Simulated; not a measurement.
# How long does r²SCAN take for LiTi24O48?

The system is a supercell of composition LiTi24O48 with a charge of +1 per cell. A relaxation of the atoms at the r²SCAN level (73 atoms, 1×1×1 k mesh) needed 3.4 min, on 4 threads of an Arm Neoverse V2. Every run below took under five minutes.

Starting cell: 73 atoms, edges of 9.184, 9.184 and 8.872 Å, angles of 90°, 10.25 Å³ per atom. Relaxations of the atoms, run with an electronic-structure code. Settings: a 1×1×1 k mesh; no spin polarisation.
- PBE+U (plane waves to 420 eV with PAW; U = 4.2 eV on Ti; symmetry off): 31 s on 8 threads of an Intel Xeon 6975P-C (Granite Rapids); gap 2.39 eV
- PBEsol (plane waves to 420 eV with PAW): 4.2 min on 4 threads of an Arm Neoverse N1; gap 2.04 eV
- r²SCAN (plane waves to 500 eV with PAW): 3.4 min on 4 threads of an Arm Neoverse V2; gap 2.34 eV

No ratio to PBE+U is drawn for r²SCAN, since the runs differ in hardware and settings.

The r²SCAN run was launched with `dft run input.yaml --threads 4 --pin off --max-ram 12288MiB --backend cpu --events-out ev --progress --plain --runs-dir out`.

Each time is the wall time of a single run on a host shared with other jobs, which makes it rough. The program was a development build of December 2026, and later builds may differ in speed. Gaps lie between the cell's highest filled and lowest empty level on the k mesh. The 1×1×1 mesh is coarse, and a denser one would cost more. Results belong to these settings; their convergence is not shown here.
